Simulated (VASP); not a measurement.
# NiH3 at 2 levels of theory: results, times and hardware

The system is a crystal of composition NiH3. A run at the r²SCAN level (4 atoms, 12×12×12 k mesh) needed 1.7 min in VASP, with 1 MPI rank on an Intel Xeon.

Cell: 4 atoms, space group Pm-3m, edges of 3.122 Å, angles of 90°, 7.61 Å³ per atom. Single points, computed with VASP 6.6.1. Settings: a 12×12×12 k mesh; no spin polarisation.
- PBE (plane waves to 520 eV with PAW (H, Ni)): 26 s with 1 MPI rank on an AMD EPYC (Zen 5); no gap, pressure 0.0 GPa
- r²SCAN (plane waves to 660 eV with PAW (H, Ni)): 1.7 min with 1 MPI rank on an Intel Xeon; no gap, pressure −3.4 GPa

No cost ratio is given, since the runs differ in hardware and settings. The time of r²SCAN includes a first step with PBE, which took 26 s.

Each step of the r²SCAN run was launched with `mpirun -np 1 vasp_std > vasp.out`.

Each time is the wall time of a single run on a host shared with other jobs, which makes it rough. The results hold for the settings shown, and need not be converged.
